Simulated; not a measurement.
# Zr2H at 2 levels of theory: results, times and hardware

The system is a periodic cell of composition Zr2H. A run at the r²SCAN level (3 atoms, 12×12×8 k mesh) took 12 s, on 1 thread of an Intel Xeon 6975P-C (Granite Rapids). Every run below took under a minute.

Cell: 3 atoms, edges of 3.228, 3.228 and 5.616 Å, angles of 106.8°, 106.8° and 59.9°, 15.90 Å³ per atom. Single points with forces and stress, computed with an electronic-structure code. Settings: a 12×12×8 k mesh; no spin polarisation. Each one ran with 1 thread of an Intel Xeon 6975P-C (Granite Rapids).

| Method | Basis | Gap (eV) | Pressure (GPa) | Largest force (eV/Å) | Wall time | Notes |
| --- | --- | --- | --- | --- | --- | --- |
| PBE | PAW, 420 eV | none | 0.0 | 0.001 | 29 s | also bands on a path, DOS, Bader charges, populations and fields on a grid |
| r²SCAN | PAW, 500 eV | none | 0.1 | 0.066 | 12 s |  |

No cost ratio is given, since the runs differ in settings.

The r²SCAN run was launched with `dft run input.yaml --threads 1 --pin off --max-ram 2560MiB --backend cpu --events-out ev --progress --plain --runs-dir out`.

Times are wall-clock times, each measured once on a shared host, where other jobs can slow it. The times of the program are those of a development build of December 2026. Results belong to these settings; their convergence is not shown here.
